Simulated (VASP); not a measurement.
# What PBE and HSE06 cost for RaMn

The system is a periodic cell of composition RaMn. A run at the HSE06 level (2 atoms, 6×6×6 k mesh) took 1.9 h in VASP, with 4 MPI ranks on an Intel Xeon Platinum 8375C (Ice Lake).

Cell: 2 atoms, edges of 4.172, 4.172 and 4.193 Å, angles of 90°, 36.50 Å³ per atom. Single points with forces, stress and populations, run with VASP 6.6.1. Settings: spin-polarised.
- PBE (plane waves to 500 eV with PAW (Mn_pv, Ra_sv); 8×8×8 mesh): 2.8 min with 1 MPI rank on an Intel Xeon; no gap, pressure 0.2 GPa, net moment 3.77 μB
- r²SCAN (plane waves to 550 eV with PAW (Mn_pv, Ra_sv); 8×8×8 mesh; also fields on a grid): 8.4 min with 1 MPI rank on an AMD EPYC (Zen 5); no gap, pressure 0.8 GPa, net moment 3.77 μB
- HSE06 (plane waves to 400 eV with PAW (Mn_pv, Ra_sv); 6×6×6 mesh): 1.9 h with 4 MPI ranks on an Intel Xeon Platinum 8375C (Ice Lake); no gap, pressure 1.7 GPa, net moment 3.99 μB

No ratio to PBE is drawn for r²SCAN or HSE06, since the runs differ in hardware and settings. The times of r²SCAN and HSE06 include a first step with PBE, which took 2.1 min and 23 s.

Each step of the HSE06 run was launched with `mpirun -np 4 vasp_std > vasp.out`.

Times are wall-clock times, each measured once on a host shared with other jobs, which makes it rough. Results belong to these settings; their convergence is not shown here.
